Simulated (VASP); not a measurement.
# What PBE and r²SCAN cost for RaIn

The system is a crystal of composition RaIn. A run at the r²SCAN level (2 atoms, 8×8×8 k mesh) needed 2.9 min in VASP, with 1 MPI rank on an Intel Xeon.

Cell: 2 atoms, space group Pm-3m, edges of 4.397 Å, angles of 90°, 42.51 Å³ per atom. Single points, computed with VASP 6.6.1. Settings: an 8×8×8 k mesh; no spin polarisation.
- LDA (plane waves to 500 eV with PAW (In_d, Ra_sv)): 22 s with 1 MPI rank on an AMD EPYC (Zen 5); no gap, pressure −2.5 GPa
- PBE (plane waves to 500 eV with PAW (In_d, Ra_sv)): 27 s with 1 MPI rank on an AMD EPYC (Zen 5); no gap, pressure −0.1 GPa
- r²SCAN (plane waves to 550 eV with PAW (In_d, Ra_sv); also fields on a grid): 2.9 min with 1 MPI rank on an Intel Xeon; no gap, pressure −0.2 GPa

No ratio to PBE is drawn for r²SCAN, since the runs differ in hardware and settings. The time of r²SCAN includes a first step with PBE, which took 48 s.

Each step of the r²SCAN run was launched with `mpirun -np 1 vasp_std > vasp.out`.

Times are wall-clock times, each measured once on a host shared with other jobs, which makes it rough. Results belong to these settings; their convergence is not shown here.
